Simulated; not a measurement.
# The cost of calculations on CH7SbSi

CH7SbSi (SMILES [CH2][SiH2][SbH3+]) has 10 atoms, and is taken here with a charge of +1 and with spin multiplicity 2. A run at the r²SCAN-D4/def2-SVP level (93 basis functions) took 2.7 s, on 2 threads of an Intel Xeon at 2.7 GHz. Every run below took under ten seconds.

Neighbour distances include: Si–Sb 2.80 Å, Si–C 1.82 Å, Sb–H 1.66 Å, Si–H 1.46 Å. Single points, computed with an electronic-structure code. Settings: unrestricted. Each one ran with 2 threads of an Intel Xeon at 2.7 GHz.

| Method | Basis | Energy (hartree) | Wall time | Notes |
| --- | --- | --- | --- | --- |
| r²SCAN-D4 | def2-SVP (93 functions) | −571.61426 | 2.7 s | no search from other starts; core potential |
| HF | STO-3G (48 functions) | −6578.24337 | 0.79 s |  |

No cost ratio is given, since the runs differ in settings.

The r²SCAN-D4/def2-SVP run was launched with `dft run input.yaml --threads 2 --pin off --max-ram 4350MiB --events-out events.jsonl --progress --plain --runs-dir runs`.

Each time is the wall time of a single run on a shared host, where other jobs can slow it. The program was a development build of December 2026, and later builds may differ in speed. Unless noted, its times include a search for a lower state from other starts. Results belong to these settings; their convergence is not shown here.
